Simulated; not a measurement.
CsInH4: results and run times by method

The system is a crystal of composition CsInH4. A run at the r²SCAN level (6 atoms, 8×8×6 k mesh) finished in 24 s, on 1 thread of an Intel Xeon Platinum 8375C (Ice Lake). Every run below took under a minute.

Starting cell: 6 atoms, space group C2/m, edges of 5.605, 5.605 and 7.169 Å, angles of 129.6°, 129.6° and 37.1°, 16.75 Å³ per atom. Relaxation of cell and atoms, computed with an electronic-structure code. Settings: plane waves to 420 eV with PAW; a 6×6×4 k mesh; no spin polarisation. PBE took 26 s on 1 thread of an Intel Xeon Platinum 8375C (Ice Lake). Result: relaxed volume 17.39 Å³/atom, gap 1.61 eV.

Another cell: 6 atoms, space group C2/m, edges of 5.687, 5.687 and 7.617 Å, angles of 131.4°, 131.4° and 36.2°, 17.43 Å³ per atom. Single point with forces and stress, run with an electronic-structure code. Settings: plane waves to 500 eV with PAW; an 8×8×6 k mesh; no spin polarisation. r²SCAN took 24 s on 1 thread of an Intel Xeon Platinum 8375C (Ice Lake). Result: gap 2.01 eV, pressure −0.9 GPa, largest force 0.123 eV/Å.

The r²SCAN run was launched with:
    dft run input.yaml --threads 1 --pin off --max-ram 2560MiB --backend cpu --events-out ev --progress --plain --runs-dir out

Times are wall-clock times, each measured once on a shared host, where other jobs can slow it. The times of the program are those of a development build of December 2026. Gaps are read on the k mesh, which can miss the band edges. Results belong to these settings; their convergence is not shown here.
